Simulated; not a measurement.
# What PBE and r²SCAN cost for Ca4WAl6O16

The system is a periodic cell of composition Ca4WAl6O16. A run at the r²SCAN level (27 atoms, 4×4×4 k mesh) took 47 s, on 1 thread of an Intel Xeon Platinum 8559C (Emerald Rapids). Every run below took under five minutes.

Cell: 27 atoms, space group I-43m, edges of 8.045 Å, angles of 109.5°, 14.85 Å³ per atom. Single points with forces, stress, populations and field gradients, run with an electronic-structure code. Settings: a 4×4×4 k mesh. Each run used 1 thread of an Intel Xeon Platinum 8559C (Emerald Rapids).

| Method | Basis | Gap (eV) | Pressure (GPa) | Largest force (eV/Å) | Wall time | Notes |
| --- | --- | --- | --- | --- | --- | --- |
| PBE+SOC | fully relativistic PAW, 420 eV | 4.25 | 4.5 | 0.060 | 4.5 min | noncollinear spin |
| r²SCAN | PAW, 500 eV | 4.73 | 1.1 | 0.521 | 47 s | no spin polarisation |

No cost ratio is given, since the runs differ in settings.

The r²SCAN run was launched with `dft run input.yaml --threads 1 --pin off --max-ram 3072MiB --backend cpu --events-out ev --progress --plain --runs-dir out`.

Each time is the wall time of a single run on a host shared with other jobs, which makes it rough. The program was a development build of December 2026, and later builds may differ in speed. With spin, its times can include a search for a lower state. Gaps are read on the k mesh, which can miss the band edges. Results belong to these settings; their convergence is not shown here.
